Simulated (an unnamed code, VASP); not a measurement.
# Timings for Ga2AsP: PBE, G₀W₀@PBE and more

The system is a crystal of composition Ga2AsP. A run at the G₀W₀@PBE level (4 atoms, 6×6×2 k mesh) took 5.9 min in the unnamed code, on 2 threads of an Arm Neoverse V2.

Cell: 4 atoms, space group P3m1, edges of 3.918, 3.918 and 6.459 Å, angles of 90°, 90° and 120°, 21.47 Å³ per atom. Single points, computed with the unnamed code. Settings: no spin polarisation.

| Method | Basis | k mesh | Gap (eV) | Pressure (GPa) | Largest force (eV/Å) | Wall time | Hardware | Notes |
| --- | --- | --- | --- | --- | --- | --- | --- | --- |
| PBE | PAW, 420 eV | 12×12×4 | 0.89 | 2.6 | 0.052 | 27 s | 2 threads, Arm Neoverse N1 | also forces, stress, bands on a path and fields on a grid |
| r²SCAN | PAW, 500 eV | 6×6×4 | 1.28 | 0.0 | 0.002 | 7.2 s | 2 threads, Arm Neoverse V1 | also forces and stress |
| HSE06 | PAW, 420 eV | 6×6×2 | 1.66 | 0.6 | 0.030 | 39 s | 4 threads, Arm Neoverse V2 | also forces, stress, bands on a path and fields on a grid |
| PBE0 | PAW, 420 eV | 6×6×4 | 2.30 | 0.4 | 0.014 | 5.6 min | 2 threads, Arm Neoverse N1 | also forces, stress and bands on a path |
| G₀W₀@HSE06 | PAW, 420 eV | 6×6×2 | 1.92 | – | – | 8.7 min | 2 threads, Arm Neoverse V2 | 323 empty bands; screening to 140 eV; contour deformation |
| G₀W₀@LDA | PAW, 420 eV | 6×6×2 | 1.46 | – | – | 6.1 min | 2 threads, Arm Neoverse V2 | 323 empty bands; screening to 140 eV; contour deformation |
| G₀W₀@PBE | PAW, 420 eV | 6×6×2 | 1.57 | – | – | 5.9 min | 2 threads, Arm Neoverse V2 | 323 empty bands; screening to 140 eV; contour deformation |

No ratio to PBE is drawn for the higher levels, since the runs differ in hardware or settings. The 1.92 eV of G₀W₀@HSE06 is a quasiparticle gap; its starting point has 1.66 eV.

The cell is the same as above. Single points, run with VASP 6.6.1. Settings: a 6×6×2 k mesh; no spin polarisation.

| Method | Basis | Gap (eV) | Pressure (GPa) | Largest force (eV/Å) | Hardware | Notes |
| --- | --- | --- | --- | --- | --- | --- |
| PBE | PAW (As, Ga_d, P), 500 eV | 0.88 | 2.6 | 0.055 | 1 MPI rank, Intel Xeon Platinum 8481C (Sapphire Rapids) | also forces and stress |
| r²SCAN | PAW (As, Ga_d, P), 550 eV | 1.27 | 0.0 | 0.016 | 1 MPI rank, Intel Xeon Platinum 8481C (Sapphire Rapids) | also forces, stress and fields on a grid |
| HSE06 | PAW (As, Ga_d, P), 400 eV | 1.66 | 0.2 | 0.029 | 1 MPI rank, Intel Xeon | also forces and stress |
| G₀W₀@PBE | PAW (As_GW, Ga_d_GW, P_GW), 500 eV | 1.56 | – | – | 1 MPI rank, Intel Xeon | 157 bands; screening to 80 eV; PRECFOCK = Fast |

The 1.56 eV of G₀W₀@PBE is a quasiparticle gap; its starting point has 0.88 eV.

Starting cell: 4 atoms, space group P3m1, edges of 3.964, 3.964 and 6.535 Å, angles of 90°, 90° and 120°, 22.23 Å³ per atom. Relaxation of cell and atoms, computed with VASP 6.6.1. Settings: plane waves to 550 eV with PAW (As, Ga_d, P); a 6×6×4 k mesh; no spin polarisation; r²SCAN with 1 MPI rank on an AMD EPYC (Zen 3). Result: relaxed volume 21.48 Å³/atom, gap 1.26 eV.

The G₀W₀@PBE (unnamed code) run was launched with `dft run input.yaml --threads 2 --pin off --max-ram 3686MiB --backend cpu --events-out ev --progress --plain --runs-dir out`.

Each time is the wall time of a single run on a host shared with other jobs, which makes it rough. The unnamed code was a development build of December 2026, and later builds may differ in speed. Gaps are read on the k mesh, which can miss the band edges. The results hold for the settings shown, and need not be converged.
